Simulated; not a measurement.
# C4H6BF3: results and run times by method

C4H6BF3 (SMILES BC1CC1C(F)(F)F) has 14 atoms, and is taken here as neutral and with spin multiplicity 1. A run at the CCSD(T)/def2-SVP level (142 basis functions) took 24 s, on 2 threads of an Intel Xeon 6975P-C (Granite Rapids).

Neighbour distances include: C–F 1.35 to 1.36 Å, C–C 1.48 to 1.55 Å, B–C 1.54 Å, C–H 1.10 Å. Single points, run with an electronic-structure code. Each one ran with 2 threads of an Intel Xeon 6975P-C (Granite Rapids).

| Method | Basis | Energy (hartree) | Correlation energy (hartree) | Wall time | Notes |
| --- | --- | --- | --- | --- | --- |
| MP2 | def2-TZVPP (332 functions) | −479.63105 | −1.49791 | 11 s | 8 frozen orbitals |
| CCSD(T) | def2-SVP (142 functions) | −478.82143 | −1.25686 | 24 s | 8 frozen orbitals |

No cost ratio is given, since the runs differ in settings.

Another geometry was used too. Neighbour distances include: C–F 1.34 to 1.35 Å, C–C 1.48 to 1.52 Å, B–C 1.54 Å, C–H 1.08 Å. Single point, computed with an electronic-structure code. Settings: def2-SVP (142 functions); no search from other starts. r²SCAN-D4 took 1.7 s on 2 threads of an Intel Xeon 6975P-C (Granite Rapids). Result: energy −479.78399 hartree, HOMO–LUMO gap 5.71 eV.

The CCSD(T)/def2-SVP run was launched with `dft run input.yaml --threads 2 --pin off --max-ram 5220MiB --events-out events.jsonl --progress --plain --runs-dir runs`.

Each time is the wall time of a single run on a shared host, where other jobs can slow it. The program was a development build of December 2026, and later builds may differ in speed. Unless noted, its times include a search for a lower state from other starts. The results hold for the settings shown, and need not be converged.
